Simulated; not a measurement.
# CH3B2Si: results and run times by method

CH3B2Si has 7 atoms, and is taken here as neutral and with spin multiplicity 2. A run at the CCSD(T)/def2-TZVPP level (177 basis functions) took 1.7 min, on 2 threads of an Arm Neoverse V2. Every run below took under five minutes.

Neighbour distances include: Si–C 1.71 Å, B–Si 2.32 Å, B–C 1.38 Å, B–B 1.65 Å. Single points, run with an electronic-structure code. Settings: def2-TZVPP (177 functions); unrestricted. Hardware for each run: 2 threads of an Arm Neoverse V2.
- PBE-D4: 3.3 s; energy −378.67476 hartree
- r²SCAN-D4: 8.0 s; energy −378.87098 hartree
- B3LYP-D4: 4.4 s; energy −378.99634 hartree
- PBE0-D4: 4.4 s; energy −378.71109 hartree
- ωB97M-V: 14 s; energy −378.88664 hartree
- CCSD(T) (8 frozen orbitals): 1.7 min; energy −378.27522 hartree, correlation energy −0.49741 hartree

No ratio to PBE-D4 is drawn for the higher levels, because of different settings or searches for a lower state.

The CCSD(T) run was launched with `dft run in.yaml --threads 2 --pin off --events-out ev --progress --plain --max-ram 4352MiB`.

Times are wall-clock times, each measured once on a shared host, where other jobs can slow it. The times of the program are those of a development build of December 2026. Unless noted, its times include a search for a lower state from other starts. The results hold for the settings shown, and need not be converged.
